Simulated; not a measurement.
# The cost of calculations on AlSi2H6OF

AlSi2H6OF (SMILES [F][AlH2-][O+]=[SiH][SiH3]) has 11 atoms, and is taken here as neutral and with spin multiplicity 1. A run at the r²SCAN-D4/def2-SVP level (112 basis functions) finished in 1.2 s, on 2 threads of an Intel Xeon 6975P-C (Granite Rapids). Every run below took under ten seconds.

Neighbour distances include: Si–Si 2.32 Å, Al–F 1.66 Å, Si–O 1.54 Å, Al–O 1.85 Å. Single points, computed with an electronic-structure code. Each run used 2 threads of an Intel Xeon 6975P-C (Granite Rapids).

| Method | Basis | Energy (hartree) | HOMO–LUMO gap (eV) | Wall time | Notes |
| --- | --- | --- | --- | --- | --- |
| r²SCAN-D4 | def2-SVP (112 functions) | −999.60053 | 1.45 | 1.2 s | no search from other starts |
| HF | STO-3G (43 functions) | −985.60707 | – | 0.16 s |  |

No ratio is drawn from the two times, since the runs differ in settings.

The r²SCAN-D4/def2-SVP run was launched with `dft run input.yaml --threads 2 --pin off --max-ram 4350MiB --events-out events.jsonl --progress --plain --runs-dir runs`.

Each time is the wall time of a single run on a host shared with other jobs, which makes it rough. The program was a development build of December 2026, and later builds may differ in speed. Unless noted, its times include a search for a lower state from other starts. Results belong to these settings; their convergence is not shown here.
